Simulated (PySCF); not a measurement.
# The cost of calculations on C4H14GeSi

C4H14GeSi (SMILES [SiH3]CCC[CH2][GeH3]) has 20 atoms, and is taken here as neutral and with spin multiplicity 1. An NMR calculation at the CAM-B3LYP/pcSseg-1 level (203 basis functions) needed 41 s in PySCF, on 1 thread of an Intel Xeon Platinum 8581C (Emerald Rapids). Every run below took under a minute.

Neighbour distances include: Ge–C 1.97 Å, Si–C 1.90 Å, C–C 1.52 to 1.53 Å, Ge–H 1.50 Å. NMR calculation, computed with PySCF 2.14.0 (with in-house routines). Settings: pcSseg-1 (203 functions); density fitting; continuum solvent, acetonitrile. CAM-B3LYP took 41 s on 1 thread of an Intel Xeon Platinum 8581C (Emerald Rapids). Result: mean C shielding 165.3 ppm, mean H shielding 29.52 ppm, HOMO–LUMO gap 11.29 eV.

Another geometry was used too. Neighbour distances include: Ge–C 1.96 Å, Si–C 1.90 Å, C–C 1.53 to 1.54 Å, Ge–H 1.49 Å. NMR calculation, computed with PySCF 2.14.0 (with in-house routines). Settings: pcSseg-1 (203 functions); density fitting; continuum solvent, dimethylsulfoxide. OPBE took 25 s on 1 thread of an Intel Xeon Platinum 8581C (Emerald Rapids). Result: mean C shielding 164.2 ppm, mean H shielding 29.24 ppm, HOMO–LUMO gap 7.56 eV.

Each time is the wall time of a single run on a host shared with other jobs, which makes it rough. Results belong to these settings; their convergence is not shown here.
